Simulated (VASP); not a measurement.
# What PBE and r²SCAN cost for SnGeTe3

The system is a crystal of composition SnGeTe3. A run at the r²SCAN level (10 atoms, 6×6×6 k mesh) finished in 9.0 min in VASP, with 8 MPI ranks on an AMD EPYC 9R45 (Zen 5).

Cell: 10 atoms, space group R-3, edges of 8.464 Å, angles of 50.6°, 33.37 Å³ per atom. Single points with forces and stress, computed with VASP 6.6.1. Settings: plane waves to 520 eV with PAW (Ge_d, Sn_d, Te); no spin polarisation.

| Method | k mesh | Gap (eV) | Pressure (GPa) | Largest force (eV/Å) | Wall time | Hardware |
| --- | --- | --- | --- | --- | --- | --- |
| PBE | 4×4×4 | none | 0.0 | 0.016 | 3.5 min | 1 MPI rank, AMD EPYC 7R13 (Zen 3) |
| r²SCAN | 6×6×6 | none | −1.1 | 0.246 | 9.0 min | 8 MPI ranks, AMD EPYC 9R45 (Zen 5) |

No cost ratio is given, since the runs differ in hardware and settings.

The r²SCAN run was launched with `mpirun -np 8 vasp_std > vasp.out`.

Each time is the wall time of a single run on a shared host, where other jobs can slow it. Results belong to these settings; their convergence is not shown here.
